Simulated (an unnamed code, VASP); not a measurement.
BeScI5: PBEsol and r²SCAN

The system is a crystal of composition BeScI5. A relaxation of cell and atoms at the r²SCAN+rVV10 level (7 atoms, 6×6×6 k mesh) took 5.3 min in the unnamed code, on 4 threads of an Arm Neoverse V1.

Starting cell: 7 atoms, space group Immm, edges of 7.541 Å, angles of 136.4°, 104° and 92°, 38.97 Å³ per atom. Relaxation of cell and atoms, run with the unnamed code. Further output: fields on a grid. Settings: plane waves to 500 eV with PAW; a 6×6×6 k mesh; no spin polarisation. r²SCAN+rVV10 took 5.3 min on 4 threads of an Arm Neoverse V1. Result: relaxed volume 40.41 Å³/atom, gap 1.49 eV.

The cell is the same as at the start above. Single point with forces, stress and fields on a grid, computed with VASP 6.6.1. Settings: plane waves to 600 eV with PAW (Be, I, Sc_sv); a 4×4×4 k mesh; no spin polarisation; PBEsol with 1 MPI rank on an AMD EPYC (Zen 5). Result: gap 1.17 eV, pressure 0.1 GPa, largest force 0.021 eV/Å.

The r²SCAN+rVV10 run was launched with:
    dft run input.yaml --threads 4 --pin off --max-ram 4608MiB --backend cpu --events-out ev --progress --plain --runs-dir out

Each time is the wall time of a single run on a shared host, where other jobs can slow it. The unnamed code was a development build of December 2026, and later builds may differ in speed. Gaps are read on the k mesh, which can miss the band edges. The results hold for the settings shown, and need not be converged.
